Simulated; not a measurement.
# The cost of calculations on C4H9Cl3GeO

C4H9Cl3GeO has 18 atoms, and is taken here as neutral and with spin multiplicity 3, which need not be its ground state. A run at the PBE0-D4/def2-TZVP level (368 basis functions) took 61 s, on 4 threads of an Arm Neoverse V2. Every run below took under five minutes.

Neighbour distances include: Ge–Cl 2.13 to 2.15 Å, Ge–O 1.74 Å, C–O 1.46 Å, C–C 1.52 to 1.53 Å. Single points, computed with an electronic-structure code. Settings: def2-TZVP (368 functions); unrestricted; no search from other starts. Hardware for each run: 4 threads of an Arm Neoverse V2.

| Method | Energy (hartree) | Wall time | Notes |
| --- | --- | --- | --- |
| PBE-D4 | −3689.63404 | 45 s | started from an earlier run |
| r²SCAN-D4 | −3690.55806 | 99 s | started from an earlier run |
| PBE0-D4 | −3689.79750 | 61 s |  |

No ratio to PBE-D4 is drawn for r²SCAN-D4 or PBE0-D4, because of different settings or a start from an earlier run.

The PBE0-D4 run was launched with `dft run in.yaml --threads 4 --pin off --events-out ev --progress --plain --max-ram 6963MiB`.

Each time is the wall time of a single run on a host shared with other jobs, which makes it rough. The times of the program are those of a development build of December 2026. Results belong to these settings; their convergence is not shown here.
